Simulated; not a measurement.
# What PBEsol and r²SCAN cost for BeBr2

The system is a crystal of composition BeBr2. A relaxation of cell and atoms at the r²SCAN level (6 atoms, 6×6×6 k mesh) finished in 66 s, on 1 thread of a virtual AMD Turin (Zen 5). Every run below took under five minutes.

Starting cell: 6 atoms, space group I4_1/amd, edges of 6.259 Å, angles of 117.4°, 117.4° and 94.6°, 29.92 Å³ per atom. Relaxation of cell and atoms, computed with an electronic-structure code. Settings: plane waves to 500 eV with PAW; a 6×6×6 k mesh; no spin polarisation. r²SCAN took 66 s on 1 thread of a virtual AMD Turin (Zen 5). Result: relaxed volume 32.26 Å³/atom, gap 5.06 eV.

Starting cell: 6 atoms, space group P1, edges of 6.010, 5.976 and 6.021 Å, angles of 127.4°, 127.9° and 75.8°, 22.12 Å³ per atom. Relaxation of cell and atoms, computed with an electronic-structure code. Settings: plane waves to 420 eV with PAW; a 6×6×6 k mesh; no spin polarisation. PBEsol took 3.6 min on 2 threads of an Arm Neoverse V2. Result: relaxed volume 29.62 Å³/atom, gap 5.16 eV.

The r²SCAN run was launched with `dft run input.yaml --threads 1 --pin off --max-ram 3072MiB --backend cpu --events-out ev --progress --plain --runs-dir out`.

Each time is the wall time of a single run on a shared host, where other jobs can slow it. The program was a development build of December 2026, and later builds may differ in speed. Gaps are read on the k mesh, which can miss the band edges. Results belong to these settings; their convergence is not shown here.
